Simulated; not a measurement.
# C2H3MgO: results and run times by method

C2H3MgO has 7 atoms, and is taken here with a charge of −1 and with spin multiplicity 1. A run at the CCSD(T)/def2-TZVPPD level (200 basis functions) finished in 2.0 min, on 2 threads of an Arm Neoverse V1. Every run below took under five minutes.

Neighbour distances: Mg–O 1.92 Å, C–O 1.29 Å, C–C 1.35 Å, C–H 1.08 to 1.10 Å. Single points, computed with an electronic-structure code. Settings: def2-TZVPPD (200 functions). Each one ran with 2 threads of an Arm Neoverse V1.

| Method | Energy (hartree) | Correlation energy (hartree) | HOMO–LUMO gap (eV) | Wall time | Notes |
| --- | --- | --- | --- | --- | --- |
| PBE-D4 | −353.12354 | – | – | 2.6 s |  |
| r²SCAN-D4 | −353.30956 | – | – | 5.5 s |  |
| B3LYP-D4 | −353.46198 | – | – | 3.8 s |  |
| PBE0-D4 | −353.14360 | – | 2.99 | 3.2 s |  |
| ωB97M-V | −353.35104 | – | – | 12 s |  |
| CCSD(T) | −352.86426 | −0.82614 | – | 2.0 min | 4 frozen orbitals |

At the same numerical settings on the same kind of machine, r²SCAN-D4 took about 2.1 times as long as PBE-D4, ωB97M-V about 4.4 times and CCSD(T) about 45 times.

The CCSD(T) run was launched with `dft run in.yaml --threads 2 --pin off --events-out ev --progress --plain --max-ram 4352MiB`.

Each time is the wall time of a single run on a shared host, where other jobs can slow it. The program was a development build of December 2026, and later builds may differ in speed. Unless noted, its times include a search for a lower state from other starts. Results belong to these settings; their convergence is not shown here.
